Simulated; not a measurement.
# BeAl15O23: results and run times by method

The system is a supercell of composition BeAl15O23 with a charge of +1 per cell. A run at the HSE06 level (39 atoms, 1×1×1 shifted k mesh) took 15 s, on 8 threads of an Arm Neoverse V2. Every run below took under a minute.

Cell: 39 atoms, edges of 5.181, 10.361 and 10.361 Å, angles of 55.3°, 8.98 Å³ per atom. Single points with forces, computed with an electronic-structure code. Settings: no spin polarisation. Each run used 8 threads of an Arm Neoverse V2.

| Method | Basis | k mesh | Gap (eV) | Largest force (eV/Å) | Wall time |
| --- | --- | --- | --- | --- | --- |
| LDA | PAW (an earlier set), 420 eV | 1×1×1 shifted | 4.48 | 0.232 | 1.8 s |
| PBE | PAW (an earlier set), 420 eV | 2×2×2 shifted | 4.62 | 0.018 | 4.1 s |
| r²SCAN | PAW (an earlier set), 500 eV | 1×1×1 shifted | 5.13 | 0.196 | 3.1 s |
| HSE06 | PAW (an earlier set), 420 eV | 1×1×1 shifted | 6.31 | 0.286 | 15 s |

At the same numerical settings on the same kind of machine, HSE06 took about 8.5 times as long as LDA. No ratio to LDA is drawn for r²SCAN, since the runs differ in settings. From LDA to HSE06 the gap goes from 4.48 to 6.31 eV.

The HSE06 run was launched with `dft run input.yaml --threads 8 --pin off --max-ram 19783MiB --backend cpu --events-out ev --progress --plain --runs-dir out`.

Each time is the wall time of a single run on a shared host, where other jobs can slow it. The program was a development build of December 2026, and later builds may differ in speed. Gaps lie between the cell's highest filled and lowest empty level on the k mesh. The 1×1×1 and 2×2×2 meshes are coarse, and a denser one would cost more. The results hold for the settings shown, and need not be converged.
